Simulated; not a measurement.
# Timings for CuIn31As32: PBEsol and HSE06

The system is a supercell of composition CuIn31As32 with a charge of −2 per cell. A run at the HSE06 level (64 atoms, 1×1×1 shifted k mesh) took 52 s, on one NVIDIA GB200 GPU and 8 threads of an Arm Neoverse V2.

Cell: 64 atoms, edges of 12.175 Å, angles of 90°, 28.20 Å³ per atom. Single point with forces, populations and analysis of states, run with an electronic-structure code. Settings: plane waves to 420 eV with PAW; a 1×1×1 shifted k mesh; no spin polarisation; symmetry off. HSE06 took 52 s on one NVIDIA GB200 GPU and 8 threads of an Arm Neoverse V2. Result: largest force 0.409 eV/Å.

At one k point in this cell, the results of HSE06 may be off.

Starting cell: 64 atoms, edges of 12.175 Å, angles of 90°, 28.20 Å³ per atom. Its atoms' positions may differ from those above. Relaxation of the atoms, run with an electronic-structure code. Further output: populations. Settings: plane waves to 420 eV with PAW; a 1×1×1 shifted k mesh; no spin polarisation; symmetry off. PBEsol took 5.6 s on one NVIDIA GB200 GPU and 8 threads of an Arm Neoverse V2. Result: gap 0.87 eV.

The HSE06 run was launched with `dft run in.yaml --threads 8 --pin off --max-ram 118750MiB --runs-dir r --events-out ev --progress --plain --backend cuda --devices 0, --max-vram 170GiB`.

Times are wall-clock times, each measured once on a host shared with other jobs, which makes it rough. Other jobs may have used the GPU too. The program was a development build of December 2026, and later builds may differ in speed. Gaps lie between the cell's highest filled and lowest empty level on the k mesh. The results hold for the settings shown, and need not be converged.
